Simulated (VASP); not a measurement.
# The cost of calculations on Al32SiP31

The system is a supercell of composition Al32SiP31. A run at the HSE06 level (64 atoms, 1×1×1 k mesh) finished in 13 min in VASP, with 4 MPI ranks on an Intel Xeon Platinum 8375C (Ice Lake).

Cell: 64 atoms, edges of 10.940 Å, angles of 90°, 20.46 Å³ per atom. Single points with forces, stress and populations, run with VASP 6.6.1. Settings: plane waves to 400 eV with PAW (Al, P, Si); a 1×1×1 k mesh; spin-polarised.

| Method | Gap (eV) | Pressure (GPa) | Largest force (eV/Å) | Net moment (μB) | Wall time | Hardware | Notes |
| --- | --- | --- | --- | --- | --- | --- | --- |
| PBEsol | – | 0.9 | 0.313 | 0.70 | 7.7 min | 1 MPI rank, Intel Xeon | also fields on a grid |
| HSE06 | 0.73 | 0.8 | 0.290 | 1.00 | 13 min | 4 MPI ranks, Intel Xeon Platinum 8375C (Ice Lake) | PRECFOCK = Fast |

No ratio is drawn from the two times, since the runs differ in hardware and settings. The time of HSE06 includes a first step with PBE, which took 3.4 min.

Each step of the HSE06 run was launched with `mpirun -np 4 vasp_gam > vasp.out`.

Each time is the wall time of a single run on a shared host, where other jobs can slow it. Gaps lie between the cell's highest filled and lowest empty level on the k mesh. Results belong to these settings; their convergence is not shown here.
